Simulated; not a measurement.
The cost of calculations on C2H9BrSi3

C2H9BrSi3 (SMILES C=C[Si]([SiH3])([SiH3])Br) has 15 atoms, and is taken here as neutral and with spin multiplicity 1. A run at the CCSD(T)/def2-SVP level (159 basis functions) finished in 3.0 min, on 2 threads of an AMD EPYC (Zen 3). Every run below took under five minutes.

Neighbour distances include: Si–Br 2.27 Å, Si–Si 2.35 Å, Si–C 1.88 Å, C–C 1.35 Å. Single points, computed with an electronic-structure code. Each run used 2 threads of an AMD EPYC (Zen 3).

Method   Basis                       Energy (hartree)  Correlation energy (hartree)  Wall time  Notes
MP2      def2-TZVPP (362 functions)  −3521.24949       −0.97281                      88 s       26 frozen orbitals
CCSD(T)  def2-SVP (159 functions)    −3520.46884       −0.90225                      3.0 min    26 frozen orbitals

No cost ratio is given, since the runs differ in settings.

Another geometry was used too. Neighbour distances include: Si–Br 2.29 Å, Si–Si 2.33 to 2.34 Å, Si–C 1.89 Å, C–C 1.32 Å. Single point, computed with an electronic-structure code. Settings: def2-SVP (159 functions); no search from other starts. r²SCAN-D4 took 9.9 s on 2 threads of an AMD EPYC (Zen 3). Result: energy −3523.49715 hartree, HOMO–LUMO gap 5.13 eV.

The CCSD(T)/def2-SVP run was launched with:
    dft run input.yaml --threads 2 --pin off --max-ram 5220MiB --events-out events.jsonl --progress --plain --runs-dir runs

Each time is the wall time of a single run on a shared host, where other jobs can slow it. The program was a development build of December 2026, and later builds may differ in speed. Unless noted, its times include a search for a lower state from other starts. The results hold for the settings shown, and need not be converged.
